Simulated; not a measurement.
# Timings for PbCl4: PBE, CCSD(T) and more

PbCl4 has 5 atoms, and is taken here as neutral and with spin multiplicity 1. A run at the CCSD(T)/def2-TZVPP level (218 basis functions) needed 2.6 min, on 4 threads of an Arm Neoverse V2, building on an earlier run. Every run below took under five minutes.

Neighbour distances: Pb–Cl 2.51 Å, Cl–Cl 2.06 Å. No bond of normal length joins PbCl2 and Cl2, which come within 3.20 Å. Single points, computed with an electronic-structure code. Settings: no search from other starts; core potential; started from an earlier run. Each one ran with 4 threads of an Arm Neoverse V2.

| Method | Basis | Energy (hartree) | Correlation energy (hartree) | HOMO–LUMO gap (eV) | Dipole (D) | Wall time | Notes |
| --- | --- | --- | --- | --- | --- | --- | --- |
| BLYP-D4 | def2-TZVP (198 functions) | −2033.80971 | – | 1.45 | – | 2.3 s |  |
| PBE-D4 | def2-TZVP (198 functions) | −2033.11214 | – | 1.48 | 4.19 | 2.6 s | also forces |
| r²SCAN-D4 | def2-TZVP (198 functions) | −2033.78568 | – | 1.82 | – | 4.9 s |  |
| LC-ωPBE | def2-TZVP (198 functions) | −2033.32394 | – | 8.61 | – | 3.1 s |  |
| PBE0-D4 | def2-TZVP (198 functions) | −2033.21429 | – | 3.70 | – | 4.7 s |  |
| ωB97M-V | def2-TZVP (198 functions) | −2033.65079 | – | 8.01 | – | 11 s |  |
| MP2 | def2-TZVP (198 functions) | −2031.09790 | −1.14203 | – | – | 3.7 s | 24 frozen orbitals |
| CCSD(T) | def2-TZVPP (218 functions) | −2031.18865 | −1.23258 | – | – | 2.6 min | 24 frozen orbitals |

No ratio to PBE-D4/def2-TZVP is drawn for the higher levels, since the runs differ in settings.

The CCSD(T)/def2-TZVPP run was launched with `dft run in.yaml --threads 4 --pin off --events-out ev --progress --plain --max-ram 4787MiB`.

Each time is the wall time of a single run on a host shared with other jobs, which makes it rough. The times of the program are those of a development build of December 2026. The results hold for the settings shown, and need not be converged.
